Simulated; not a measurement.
# C2H2OTe at 6 levels of theory: results, times and hardware

C2H2OTe has 6 atoms, and is taken here as neutral and with spin multiplicity 1. A run at the CCSD(T)/def2-TZVPP level (171 basis functions) finished in 53 s, on 2 threads of an Arm Neoverse V2. Every run below took under a minute.

Neighbour distances include: C–Te 2.01 Å, C–O 1.30 Å, C–C 1.21 Å, Te–H 1.66 Å. Single points, computed with an electronic-structure code. Settings: def2-TZVPP (171 functions); core potential. Each run used 2 threads of an Arm Neoverse V2.
- PBE-D4: 1.4 s; energy −420.45161 hartree
- r²SCAN-D4: 2.9 s; energy −420.64841 hartree
- B3LYP-D4: 1.9 s; energy −420.72587 hartree
- PBE0-D4: 1.9 s; energy −420.46710 hartree, HOMO–LUMO gap 5.46 eV
- ωB97M-V: 6.5 s; energy −420.54962 hartree
- CCSD(T) (7 frozen orbitals): 53 s; energy −419.75027 hartree, correlation energy −1.02000 hartree

With matching settings and hardware, r²SCAN-D4 took about 2.1 times as long as PBE-D4, ωB97M-V about 4.8 times and CCSD(T) about 39 times.

The CCSD(T) run was launched with `dft run in.yaml --threads 2 --pin off --events-out ev --progress --plain --max-ram 4352MiB`.

Times are wall-clock times, each measured once on a host shared with other jobs, which makes it rough. The program was a development build of December 2026, and later builds may differ in speed. Unless noted, its times include a search for a lower state from other starts. The results hold for the settings shown, and need not be converged.
